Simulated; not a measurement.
# BNH2ClF at 12 levels of theory: results, times and hardware

BNH2ClF has 6 atoms, and is taken here as neutral and with spin multiplicity 1. A run at the CCSD(T)/def2-TZVPP level (163 basis functions) finished in 25 s, on 2 threads of an Arm Neoverse V2.

Neighbour distances: B–F 1.28 Å, B–N 1.25 Å, Cl–H 1.30 Å, N–H 0.99 Å. No bond of normal length joins BNHF and HCl, which come within 1.93 Å. The geometry need not be a minimum. Single points, computed with an electronic-structure code. Each run used 2 threads of an Arm Neoverse V2.

| Method | Basis | Energy (hartree) | Correlation energy (hartree) | HOMO–LUMO gap (eV) | Wall time | Notes |
| --- | --- | --- | --- | --- | --- | --- |
| LDA | def2-TZVPP (163 functions) | −638.14290 | – | – | 0.70 s |  |
| PBE-D4 | def2-TZVPP (163 functions) | −640.61240 | – | – | 1.1 s |  |
| B97M-V | def2-TZVPP (163 functions) | −640.84313 | – | – | 4.6 s |  |
| r²SCAN-D4 | def2-TZVPP (163 functions) | −640.87787 | – | – | 2.4 s |  |
| HF | STO-3G (26 functions) | −631.90156 | – | – | 0.10 s |  |
| B3LYP-D4 | def2-TZVPP (163 functions) | −641.02702 | – | – | 1.6 s |  |
| PBE0-D4 | def2-TZVPP (163 functions) | −640.65159 | – | 8.34 | 1.4 s |  |
| ωB97M-V | def2-TZVPP (163 functions) | −640.92014 | – | – | 4.7 s |  |
| PBE-QIDH | def2-TZVPP (163 functions) | −640.54177 | – | – | 2.7 s | 8 frozen orbitals |
| MP2 | def2-QZVPP (301 functions) | −640.22102 | −0.81483 | – | 7.0 s | 8 frozen orbitals |
| RPA@PBE | def2-TZVPP (163 functions) | −640.51500 | −1.17283 | – | 2.5 s | 8 frozen orbitals |
| CCSD(T) | def2-TZVPP (163 functions) | −640.18722 | −0.80251 | – | 25 s | 8 frozen orbitals |

On like hardware and at like settings, PBE-QIDH/def2-TZVPP took about 2.3 times as long as PBE-D4/def2-TZVPP, RPA@PBE/def2-TZVPP about 2.2 times and CCSD(T)/def2-TZVPP about 21 times. No ratio to PBE-D4/def2-TZVPP is drawn for MP2/def2-QZVPP, since the runs differ in settings.

The CCSD(T)/def2-TZVPP run was launched with `dft run in.yaml --threads 2 --pin off --events-out ev --progress --plain --max-ram 4352MiB`.

Each time is the wall time of a single run on a shared host, where other jobs can slow it. The program was a development build of December 2026, and later builds may differ in speed. Unless noted, its times include a search for a lower state from other starts. The results hold for the settings shown, and need not be converged.
